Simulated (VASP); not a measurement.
The cost of calculations on K2FeAgF6

The system is a crystal of composition K2FeAgF6. A run at the r²SCAN level (10 atoms, 5×5×5 k mesh) needed 8.5 min in VASP, with 1 MPI rank on an Intel Xeon.

Starting cell: 10 atoms, space group Fm-3m, edges of 6.041 Å, angles of 60°, 15.59 Å³ per atom. Relaxation of cell and atoms, run with VASP 6.6.1. Further output: populations. Settings: plane waves to 600 eV with PAW (Ag, F, Fe, K_sv); a 5×5×5 k mesh; spin-polarised. PBE+U (U = 3.28 eV on Fe) took 12 min with 1 MPI rank on an AMD EPYC 9R14 (Zen 4). Result: relaxed volume 16.47 Å³/atom, gap 1.57 eV, net moment 5.00 μB.

Another cell: 10 atoms, space group Fm-3m, edges of 6.005 Å, angles of 60°, 15.31 Å³ per atom. Single point with forces and stress, computed with VASP 6.6.1. Settings: plane waves to 660 eV with PAW (Ag, F, Fe, K_sv); a 5×5×5 k mesh; no spin polarisation. r²SCAN took 8.5 min with 1 MPI rank on an Intel Xeon. Result: no gap, pressure −3.8 GPa, largest force 0.660 eV/Å.

The forces show that the atoms are well away from equilibrium. The time of r²SCAN includes a first step with PBE, which took 2.4 min.

Each step of the r²SCAN run was launched with:
    mpirun -np 1 vasp_std > vasp.out

Each time is the wall time of a single run on a shared host, where other jobs can slow it. Gaps are read on the k mesh, which can miss the band edges. Results belong to these settings; their convergence is not shown here.
